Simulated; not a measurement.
# C3H9FOSi2 at 3 levels of theory: results, times and hardware

C3H9FOSi2 (SMILES C=C[SiH](C)O[SiH2]F) has 16 atoms, and is taken here as neutral and with spin multiplicity 1. A run at the CCSD(T)/def2-SVP level (151 basis functions) needed 33 s, on 4 threads of an Arm Neoverse V2. Every run below took under a minute.

Neighbour distances include: Si–F 1.63 Å, Si–O 1.64 to 1.68 Å, Si–C 1.86 to 1.87 Å, C–C 1.34 Å. Single points, computed with an electronic-structure code. Each one ran with 4 threads of an Arm Neoverse V2.

| Method | Basis | Energy (hartree) | Correlation energy (hartree) | Wall time | Notes |
| --- | --- | --- | --- | --- | --- |
| MP2 | def2-TZVPP (365 functions) | −872.55459 | −1.22426 | 11 s | 15 frozen orbitals |
| CCSD(T) | def2-SVP (151 functions) | −871.82155 | −1.06428 | 33 s | 15 frozen orbitals |

No ratio is drawn from the two times, since the runs differ in settings.

Another geometry was used too. Neighbour distances include: Si–F 1.61 Å, Si–O 1.60 to 1.64 Å, Si–C 1.89 to 1.90 Å, C–C 1.32 Å. Single point, computed with an electronic-structure code. Settings: def2-SVP (151 functions); no search from other starts. r²SCAN-D4 took 2.1 s on 4 threads of an Arm Neoverse V2. Result: energy −873.30541 hartree.

The CCSD(T)/def2-SVP run was launched with `dft run input.yaml --threads 4 --pin off --max-ram 7830MiB --events-out events.jsonl --progress --plain --runs-dir runs`.

Times are wall-clock times, each measured once on a shared host, where other jobs can slow it. The program was a development build of December 2026, and later builds may differ in speed. Unless noted, its times include a search for a lower state from other starts. The results hold for the settings shown, and need not be converged.
